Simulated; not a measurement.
What r²SCAN and CCSD(T) cost for C8H6

C8H6 (SMILES C#CC1=CC(=C)C=C1) has 14 atoms, and is taken here as neutral and with spin multiplicity 1. A run at the CCSD(T)/def2-SVP level (142 basis functions) finished in 30 s, on 4 threads of an Arm Neoverse V1.

Neighbour distances: C–C 1.23 to 1.49 Å, C–H 1.08 to 1.10 Å. Single points, computed with an electronic-structure code. Each run used 4 threads of an Arm Neoverse V1.

Method   Basis                       Energy (hartree)  Correlation energy (hartree)  HOMO–LUMO gap (eV)  Dipole (D)  Wall time  Notes
PBE0     def2-SVPD (208 functions)   −307.75371        –                             3.96                1.23        5.4 s      also forces
MP2      def2-TZVPP (332 functions)  −307.66668        −1.24230                      –                   –           12 s       8 frozen orbitals
CCSD(T)  def2-SVP (142 functions)    −307.21778        −1.12808                      –                   –           30 s       8 frozen orbitals

No ratio to PBE0/def2-SVPD is drawn for MP2/def2-TZVPP or CCSD(T)/def2-SVP, since the runs differ in settings.

Another geometry was used too. Neighbour distances: C–C 1.20 to 1.47 Å, C–H 1.05 to 1.08 Å. Single point, run with an electronic-structure code. Settings: def2-SVP (142 functions); no search from other starts. r²SCAN-D4 took 1.9 s on 4 threads of an Arm Neoverse V1. Result: energy −307.92716 hartree.

The CCSD(T)/def2-SVP run was launched with:
    dft run input.yaml --threads 4 --pin off --max-ram 7830MiB --events-out events.jsonl --progress --plain --runs-dir runs

Each time is the wall time of a single run on a host shared with other jobs, which makes it rough. The program was a development build of December 2026, and later builds may differ in speed. Unless noted, its times include a search for a lower state from other starts. Results belong to these settings; their convergence is not shown here.
